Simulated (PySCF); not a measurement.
# The cost of calculations on HfHI4F

HfHI4F has 7 atoms, and is taken here as neutral and with spin multiplicity 1. A run at the MP2/def2-QZVPP level (496 basis functions) finished in 83 s in PySCF, on 2 threads of an Intel Xeon Platinum 8259CL (Cascade Lake). Every run below took under five minutes.

Neighbour distances: Hf–I 2.68 to 3.09 Å, Hf–F 2.07 Å, Hf–H 2.48 Å, I–H 1.82 Å. The geometry comes from a search for a transition state. Single points, computed with PySCF 2.14.0. Settings: density fitting; core potential. Hardware for each run: 2 threads of an Intel Xeon Platinum 8259CL (Cascade Lake).

| Method | Basis | Energy (hartree) | Correlation energy (hartree) | Wall time | Notes |
| --- | --- | --- | --- | --- | --- |
| PBE-QIDH | def2-TZVPP (301 functions) | −1338.88374 | – | 56 s | 17 frozen orbitals |
| MP2 | def2-TZVPP (301 functions) | −1337.06524 | −2.60351 | 32 s | 17 frozen orbitals |
| MP2 | def2-QZVPP (496 functions) | −1337.83115 | −3.35952 | 83 s | 17 frozen orbitals |

At the same numerical settings on the same kind of machine, MP2/def2-TZVPP took about 0.58 times as long as PBE-QIDH/def2-TZVPP. A ratio under one can come from fewer iterations or a quieter host. No ratio to PBE-QIDH/def2-TZVPP is drawn for MP2/def2-QZVPP, since the runs differ in settings.

The MP2/def2-QZVPP run was launched with `python input.py`.

Times are wall-clock times, each measured once on a host shared with other jobs, which makes it rough. The results hold for the settings shown, and need not be converged.
